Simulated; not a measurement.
# What PBE and RPA@PBE cost for Ru3H

Ru3H has 4 atoms, and is taken here as neutral and with spin multiplicity 2. A run at the RPA@PBE/def2-TZVP level (126 basis functions) needed 5.5 s, on 4 threads of an Arm Neoverse V2, building on an earlier run. Every run below took under a minute.

Neighbour distances: Ru–Ru 2.22 to 2.59 Å, Ru–H 1.56 Å. Single points, run with an electronic-structure code. Settings: def2-TZVP (126 functions); unrestricted; no search from other starts; core potential; started from an earlier run. Each one ran with 4 threads of an Arm Neoverse V2.

| Method | Energy (hartree) | Correlation energy (hartree) | Wall time | Notes |
| --- | --- | --- | --- | --- |
| PBE-D4 | −285.31553 | – | 6.0 s |  |
| B97M-V | −285.18065 | – | 35 s |  |
| r²SCAN-D4 | −285.33090 | – | 16 s |  |
| CAM-B3LYP-D4 | −285.01472 | – | 12 s |  |
| r²SCAN0-D4 | −285.14147 | – | 20 s |  |
| r²SCANh-D4 | −285.25259 | – | 17 s |  |
| RPA@PBE | −284.63095 | −2.06745 | 5.5 s | no frozen orbitals |

No ratio to PBE-D4 is drawn for the higher levels, because of a start from an earlier run. ⟨S²⟩ of the unrestricted determinant reaches 3.36, against 0.75 for a pure spin state.

The RPA@PBE run was launched with `dft run in.yaml --threads 4 --pin off --events-out ev --progress --plain --max-ram 3916MiB`.

Times are wall-clock times, each measured once on a host shared with other jobs, which makes it rough. The program was a development build of December 2026, and later builds may differ in speed. Results belong to these settings; their convergence is not shown here.
